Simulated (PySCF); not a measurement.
# What KT3 and PBE0 cost for AlS3O9F3

AlS3O9F3 has 16 atoms, and is taken here as neutral and with spin multiplicity 1. An NMR calculation at the PBE0/pcSseg-1 level (300 basis functions) needed 4.6 min in PySCF, on 1 thread of an Intel Xeon at 2.5 GHz. Every run below took under five minutes.

Neighbour distances include: Al–S 2.30 to 2.36 Å, S–F 1.58 Å, S–O 1.39 to 1.71 Å, Al–F 1.68 Å. NMR calculations with field gradients, run with PySCF 2.14.0 (with in-house routines). Settings: density fitting. Each one ran with 1 thread of an Intel Xeon at 2.5 GHz.

| Method | Basis | HOMO–LUMO gap (eV) | Wall time | Notes |
| --- | --- | --- | --- | --- |
| KT3 | 6-31G* (240 functions) | 6.21 | 2.7 min | continuum solvent, water |
| PBE0 | pcSseg-1 (300 functions) | 8.71 | 4.6 min |  |

No ratio is drawn from the two times, since the runs differ in settings.

Times are wall-clock times, each measured once on a host shared with other jobs, which makes it rough. The results hold for the settings shown, and need not be converged.
